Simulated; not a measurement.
# The cost of calculations on Ge3Si2

Ge3Si2 has 5 atoms, and is taken here as neutral and with spin multiplicity 1. A run at the CCSD(T)/def2-SVP level (132 basis functions) finished in 11 s, on 4 threads of an Intel Xeon at 2.6 GHz, building on an earlier run. Every run below took under a minute.

Neighbour distances: Ge–Ge 2.45 to 2.69 Å, Ge–Si 2.38 Å, Si–Si 2.36 Å. Single points, computed with an electronic-structure code. Settings: no search from other starts; started from an earlier run. Hardware for each run: 4 threads of an Intel Xeon at 2.6 GHz.
- PBE-D4 (def2-TZVP, 218 functions; also forces): 2.3 s; energy −6808.81530 hartree, HOMO–LUMO gap 1.43 eV, dipole 0.52 D
- r²SCAN-D4 (def2-TZVP, 218 functions): 4.4 s; energy −6809.93393 hartree, HOMO–LUMO gap 1.61 eV
- LC-ωPBE (def2-TZVP, 218 functions): 3.4 s; energy −6808.90810 hartree, HOMO–LUMO gap 6.67 eV
- PBE0-D4 (def2-TZVP, 218 functions): 4.2 s; energy −6808.99764 hartree, HOMO–LUMO gap 2.82 eV
- B2PLYP (def2-TZVP, 218 functions; 37 frozen orbitals): 7.5 s; energy −6808.67023 hartree
- CCSD(T) (def2-SVP, 132 functions; 37 frozen orbitals): 11 s; energy −6803.80496 hartree, correlation energy −0.88070 hartree

No ratio to PBE-D4/def2-TZVP is drawn for the higher levels, since the runs differ in settings.

The CCSD(T)/def2-SVP run was launched with `dft run in.yaml --threads 4 --pin off --events-out ev --progress --plain --max-ram 4787MiB`.

Each time is the wall time of a single run on a host shared with other jobs, which makes it rough. The program was a development build of December 2026, and later builds may differ in speed. Results belong to these settings; their convergence is not shown here.
